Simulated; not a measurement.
# C4K at 4 levels of theory: results, times and hardware

C4K has 5 atoms, and is taken here with a charge of −1 and with spin multiplicity 1. A run at the B2GP-PLYP/def2-SVP level (80 basis functions) needed 13 s, on 2 threads of an Arm Neoverse V2. Every run below took under a minute.

Neighbour distances: K–C 2.82 to 3.07 Å, C–C 1.29 to 1.34 Å. Single points, run with an electronic-structure code. Each run used 2 threads of an Arm Neoverse V2.

| Method | Basis | Energy (hartree) | HOMO–LUMO gap (eV) | Wall time | Notes |
| --- | --- | --- | --- | --- | --- |
| PBE-D4 | def2-TZVPD (184 functions) | −751.85771 | 0.49 | 3.0 s | no search from other starts; started from an earlier run |
| r²SCAN-D4 | def2-TZVPD (184 functions) | −752.13860 | 1.10 | 5.5 s | no search from other starts; started from an earlier run |
| PBE0-D4 | def2-TZVPD (184 functions) | −751.89915 | 1.74 | 3.7 s | no search from other starts; started from an earlier run |
| B2GP-PLYP | def2-SVP (80 functions) | −751.54856 | – | 13 s | 9 frozen orbitals; also forces |

No ratio to PBE-D4/def2-TZVPD is drawn for r²SCAN-D4/def2-TZVPD, PBE0-D4/def2-TZVPD or B2GP-PLYP/def2-SVP, because of different settings or a start from an earlier run. The highest filled level lies above zero in at least one run, where the extra charge is then held only by the finite basis.

The B2GP-PLYP/def2-SVP run was launched with `dft run in.yaml --threads 2 --pin off --events-out ev --progress --plain --max-ram 4352MiB`.

Times are wall-clock times, each measured once on a host shared with other jobs, which makes it rough. The program was a development build of December 2026, and later builds may differ in speed. Unless noted, its times include a search for a lower state from other starts. The results hold for the settings shown, and need not be converged.
